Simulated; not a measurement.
How long does PBE0 take for CuN3H9?

CuN3H9 has 13 atoms, and is taken here with a charge of +2 and with spin multiplicity 2. A run at the PBE0-D4/def2-TZVP level (192 basis functions) needed 14 s, on 4 threads of an Arm Neoverse V1, building on an earlier run. Every run below took under a minute.

Neighbour distances: Cu–N 2.04 Å, N–H 1.03 Å. Single points, run with an electronic-structure code. Settings: def2-TZVP (192 functions); unrestricted; no search from other starts; started from an earlier run. Hardware for each run: 4 threads of an Arm Neoverse V1.

Method     Energy (hartree)  Wall time
PBE-D4     −1809.23847       7.5 s
r²SCAN-D4  −1809.58502       16 s
PBE0-D4    −1809.25575       14 s

No ratio to PBE-D4 is drawn for r²SCAN-D4 or PBE0-D4, because of a start from an earlier run.

The PBE0-D4 run was launched with:
    dft run in.yaml --threads 4 --pin off --events-out ev --progress --plain --max-ram 3916MiB

Each time is the wall time of a single run on a host shared with other jobs, which makes it rough. The program was a development build of December 2026, and later builds may differ in speed. The results hold for the settings shown, and need not be converged.
